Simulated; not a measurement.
Timings for CH9AlOSi2: HF and r²SCAN

CH9AlOSi2 (SMILES [AlH2][O][SiH2]C[SiH3]) has 14 atoms, and is taken here as neutral and with spin multiplicity 1. A run at the r²SCAN-D4/def2-SVP level (127 basis functions) needed 3.6 s, on 2 threads of an Intel Xeon at 2.5 GHz (Skylake/Cascade Lake). Every run below took under ten seconds.

Neighbour distances include: Si–O 1.63 Å, Al–O 1.67 Å, Si–C 1.90 to 1.91 Å, Si–H 1.46 to 1.51 Å. Single points, run with an electronic-structure code. Each one ran with 2 threads of an Intel Xeon at 2.5 GHz (Skylake/Cascade Lake).

Method     Basis                     Energy (hartree)  Wall time  Notes
r²SCAN-D4  def2-SVP (127 functions)  −939.74834        3.6 s      no search from other starts
HF         STO-3G (46 functions)     −926.78277        0.59 s

No ratio is drawn from the two times, since the runs differ in settings.

The r²SCAN-D4/def2-SVP run was launched with:
    dft run input.yaml --threads 2 --pin off --max-ram 4350MiB --events-out events.jsonl --progress --plain --runs-dir runs

Each time is the wall time of a single run on a host shared with other jobs, which makes it rough. The times of the program are those of a development build of December 2026. Unless noted, its times include a search for a lower state from other starts. Results belong to these settings; their convergence is not shown here.
